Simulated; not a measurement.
# The cost of calculations on C12H27O3P

C12H27O3P (SMILES CCCCCCCCCCCCP(=O)(O)O) has 43 atoms, and is taken here as neutral and with spin multiplicity 1. A run at the RPA@PBE/def2-TZVP level (664 basis functions) took 12 s, on one NVIDIA H100 GPU and 2 threads of an AMD EPYC 7R13 (Zen 3), building on an earlier run. Every run below took under a minute.

Neighbour distances include: P–O 1.50 to 1.65 Å, C–P 1.81 Å, C–C 1.53 to 1.54 Å, O–H 0.98 Å. Single points, computed with an electronic-structure code. Each run used one NVIDIA H100 GPU and 2 threads of an AMD EPYC 7R13 (Zen 3).

| Method | Basis | Energy (hartree) | Correlation energy (hartree) | HOMO–LUMO gap (eV) | Dipole (D) | Wall time | Notes |
| --- | --- | --- | --- | --- | --- | --- | --- |
| PBE-D4 | def2-TZVP (664 functions) | −1039.93878 | – | 6.44 | 1.38 | 7.5 s | no search from other starts; density fitting; started from an earlier run; also forces |
| r²SCAN-D4 | def2-TZVP (664 functions) | −1040.54942 | – | 7.46 | – | 5.5 s | no search from other starts; density fitting; started from an earlier run |
| HF | def2-TZVP (664 functions) | −1035.85745 | – | 15.17 | – | 3.7 s | no search from other starts; density fitting; started from an earlier run |
| PBE0-D4 | def2-TZVP (664 functions) | −1040.04879 | – | 8.90 | 1.45 | 5.5 s | no search from other starts; density fitting; started from an earlier run; also forces |
| B2GP-PLYP | def2-mTZVPP (462 functions) | −1039.85347 | – | – | – | 19 s | 20 frozen orbitals; unrestricted; density fitting; also forces |
| MP2 | def2-TZVP (664 functions) | −1038.75490 | −2.89716 | – | – | 8.0 s | 20 frozen orbitals; no search from other starts; started from an earlier run |
| RPA@PBE | def2-TZVP (664 functions) | −1040.39604 | −4.70901 | – | – | 12 s | 20 frozen orbitals; no search from other starts; started from an earlier run |

No ratio to PBE-D4/def2-TZVP is drawn for the higher levels, because of different settings or a start from an earlier run.

The RPA@PBE/def2-TZVP run was launched with `dft run in.yaml --threads 2 --pin off --events-out ev --progress --plain --max-ram 32768MiB --backend cuda --devices 0, --max-vram 18GiB`.

Times are wall-clock times, each measured once on a host shared with other jobs, which makes it rough. Other jobs may have used the GPU too. The times of the program are those of a development build of December 2026. Unless noted, its times include a search for a lower state from other starts. Results belong to these settings; their convergence is not shown here.
